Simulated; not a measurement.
# What HF and r²SCAN cost for InGaGeH3Cl

InGaGeH3Cl has 7 atoms, and is taken here as neutral and with spin multiplicity 1. A run at the r²SCAN-D4/def2-SVP level (123 basis functions) needed 2.3 s, on 2 threads of an Intel Xeon Platinum 8488C (Sapphire Rapids). Every run below took under ten seconds.

Neighbour distances: Ge–Cl 2.20 Å, Ga–Cl 2.47 Å, Ge–H 1.67 Å. No bond of normal length joins GaGeHCl, In, H and H, which come within 2.34 Å. Single points, computed with an electronic-structure code. Hardware for each run: 2 threads of an Intel Xeon Platinum 8488C (Sapphire Rapids).

| Method | Basis | Energy (hartree) | HOMO–LUMO gap (eV) | Wall time | Notes |
| --- | --- | --- | --- | --- | --- |
| r²SCAN-D4 | def2-SVP (123 functions) | −4653.34698 | 2.46 | 2.3 s | no search from other starts; core potential |
| HF | STO-3G (75 functions) | −10091.56865 | – | 4.8 s |  |

No ratio is drawn from the two times, since the runs differ in settings.

The r²SCAN-D4/def2-SVP run was launched with `dft run input.yaml --threads 2 --pin off --max-ram 4350MiB --events-out events.jsonl --progress --plain --runs-dir runs`.

Times are wall-clock times, each measured once on a shared host, where other jobs can slow it. The times of the program are those of a development build of December 2026. Unless noted, its times include a search for a lower state from other starts. The results hold for the settings shown, and need not be converged.
